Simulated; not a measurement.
# Timings for Al3Bi2As: PBE and r²SCAN

The system is a crystal of composition Al3Bi2As. A run at the r²SCAN level (6 atoms, 12×12×4 k mesh) finished in 49 s, on 2 threads of an Arm Neoverse V1.

Cell: 6 atoms, space group P3m1, edges of 4.339, 4.339 and 10.651 Å, angles of 90°, 90° and 120°, 28.94 Å³ per atom. Single points with forces, stress and bands on a path, computed with an electronic-structure code. Settings: a 12×12×4 k mesh; no spin polarisation. Each one ran with 2 threads of an Arm Neoverse V1.
- PBE (plane waves to 420 eV with PAW): 25 s; no gap, pressure 1.4 GPa, largest force 0.054 eV/Å
- r²SCAN (plane waves to 500 eV with PAW): 49 s; no gap, pressure −0.1 GPa, largest force 0.042 eV/Å

No cost ratio is given, since the runs differ in settings.

The r²SCAN run was launched with `dft run input.yaml --threads 2 --pin off --max-ram 3686MiB --backend cpu --events-out ev --progress --plain --runs-dir out`.

Each time is the wall time of a single run on a host shared with other jobs, which makes it rough. The program was a development build of December 2026, and later builds may differ in speed. The results hold for the settings shown, and need not be converged.
